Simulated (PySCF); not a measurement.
# How long does B3LYP take for C9H12Se?

C9H12Se (SMILES C#CC1C([SeH])CCC2CC21) has 22 atoms, and is taken here as neutral and with spin multiplicity 1. An NMR calculation at the B3LYP/pcSseg-1 level (254 basis functions) finished in 49 s in PySCF, on 1 thread of an AMD EPYC 9R45 (Zen 5).

Neighbour distances: C–Se 2.00 Å, C–C 1.20 to 1.53 Å, Se–H 1.44 Å, C–H 1.05 to 1.10 Å. NMR calculations, run with PySCF 2.14.0 (with in-house routines). Settings: pcSseg-1 (254 functions); density fitting. Each one ran with 1 thread of an AMD EPYC 9R45 (Zen 5).

| Method | Mean C shielding (ppm) | Mean H shielding (ppm) | HOMO–LUMO gap (eV) | Wall time | Notes |
| --- | --- | --- | --- | --- | --- |
| KT3 | 146.8 | 29.87 | 4.76 | 25 s | continuum solvent, chloroform |
| B3LYP | 142.0 | 29.99 | 6.45 | 49 s | continuum solvent, acetone; also field gradients and fields on a grid |

No ratio is drawn from the two times, since the runs differ in settings.

Times are wall-clock times, each measured once on a shared host, where other jobs can slow it. The results hold for the settings shown, and need not be converged.
